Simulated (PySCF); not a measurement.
C9H9NS: results and run times by method

C9H9NS (SMILES CSc1cc(C)cc(C#N)c1) has 20 atoms, and is taken here as neutral and with spin multiplicity 1. An NMR calculation at the PBE0/pcSseg-1 level (239 basis functions) finished in 27 s in PySCF, on 2 threads of an AMD EPYC 7R43 (Zen 3).

Neighbour distances: C–S 1.76 to 1.80 Å, C–N 1.16 Å, C–C 1.39 to 1.50 Å, C–H 1.09 to 1.10 Å. NMR calculations, computed with PySCF 2.14.0 (with in-house routines). Settings: density fitting. Each run used 2 threads of an AMD EPYC 7R43 (Zen 3).

Method   Basis                     Mean C shielding (ppm)  Mean H shielding (ppm)  HOMO–LUMO gap (eV)  Wall time  Notes
PBE0     pcSseg-1 (239 functions)  76.5                    27.34                   5.04                27 s       also field gradients
ωB97X-D  pcSseg-2 (529 functions)  71.3                    27.33                   8.39                2.9 min

No ratio is drawn from the two times, since the runs differ in settings.

Each time is the wall time of a single run on a shared host, where other jobs can slow it. Results belong to these settings; their convergence is not shown here.
